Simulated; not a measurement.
# MgCd7Te8 at 2 levels of theory: results, times and hardware

The system is a periodic cell of composition MgCd7Te8. A run at the r²SCAN level (64 atoms, 1×1×1 shifted k mesh) took 9.1 s, on one NVIDIA H100 GPU and 11 threads of an AMD EPYC 7R13 (Zen 3). Every run below took under ten seconds.

Cell: 64 atoms, edges of 12.965 Å, angles of 90°, 34.05 Å³ per atom. Single point with forces, populations, fields on a grid and analysis of states, computed with an electronic-structure code. Settings: plane waves to 500 eV with PAW; a 1×1×1 shifted k mesh; no spin polarisation; symmetry off. r²SCAN took 9.1 s on one NVIDIA H100 GPU and 11 threads of an AMD EPYC 7R13 (Zen 3). Result: gap 2.34 eV, largest force 0.137 eV/Å.

Starting cell: 64 atoms, edges of 12.966 Å, angles of 90°, 34.06 Å³ per atom. Relaxation of the atoms and part of the cell, computed with an electronic-structure code. Further output: populations. Settings: plane waves to 420 eV with PAW; a 1×1×1 shifted k mesh; no spin polarisation; symmetry off. PBEsol took 8.1 s on one NVIDIA H100 GPU and 11 threads of an AMD EPYC 7R13 (Zen 3). Result: relaxed volume 34.05 Å³/atom, gap 1.81 eV.

The r²SCAN run was launched with `dft run in.yaml --threads 11 --pin off --max-ram 102600MiB --runs-dir r --events-out ev --progress --plain --backend cuda --devices 0, --max-vram 75GiB`.

Times are wall-clock times, each measured once on a shared host, where other jobs can slow it. Other jobs may have used the GPU too. The program was a development build of December 2026, and later builds may differ in speed. Gaps are read on the k mesh, which can miss the band edges. Results belong to these settings; their convergence is not shown here.
